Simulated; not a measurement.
# How long does CCSD(T) take for C4H3Cl2F?

C4H3Cl2F (SMILES FC1C=C1C(Cl)Cl) has 10 atoms, and is taken here as neutral and with spin multiplicity 1. A run at the CCSD(T)/def2-SVP level (121 basis functions) finished in 19 s, on 2 threads of an Intel Xeon at 2.7 GHz.

Neighbour distances: C–Cl 1.80 to 1.81 Å, C–F 1.38 Å, C–C 1.31 to 1.48 Å, C–H 1.09 to 1.10 Å. Single points, run with an electronic-structure code. Hardware for each run: 2 threads of an Intel Xeon at 2.7 GHz.

| Method | Basis | Energy (hartree) | Correlation energy (hartree) | Wall time | Notes |
| --- | --- | --- | --- | --- | --- |
| MP2 | def2-TZVPP (281 functions) | −1172.93614 | −1.26047 | 11 s | 15 frozen orbitals |
| CCSD(T) | def2-SVP (121 functions) | −1172.11825 | −1.05812 | 19 s | 15 frozen orbitals |

No ratio is drawn from the two times, since the runs differ in settings.

Another geometry was used too. Neighbour distances: C–Cl 1.78 to 1.80 Å, C–F 1.38 Å, C–C 1.31 to 1.49 Å, C–H 1.06 to 1.09 Å. Single point, run with an electronic-structure code. Settings: def2-SVP (121 functions); no search from other starts. r²SCAN-D4 took 2.7 s on 2 threads of an Intel Xeon at 2.7 GHz. Result: energy −1173.70399 hartree.

The CCSD(T)/def2-SVP run was launched with `dft run input.yaml --threads 2 --pin off --max-ram 4350MiB --events-out events.jsonl --progress --plain --runs-dir runs`.

Times are wall-clock times, each measured once on a host shared with other jobs, which makes it rough. The times of the program are those of a development build of December 2026. Unless noted, its times include a search for a lower state from other starts. Results belong to these settings; their convergence is not shown here.
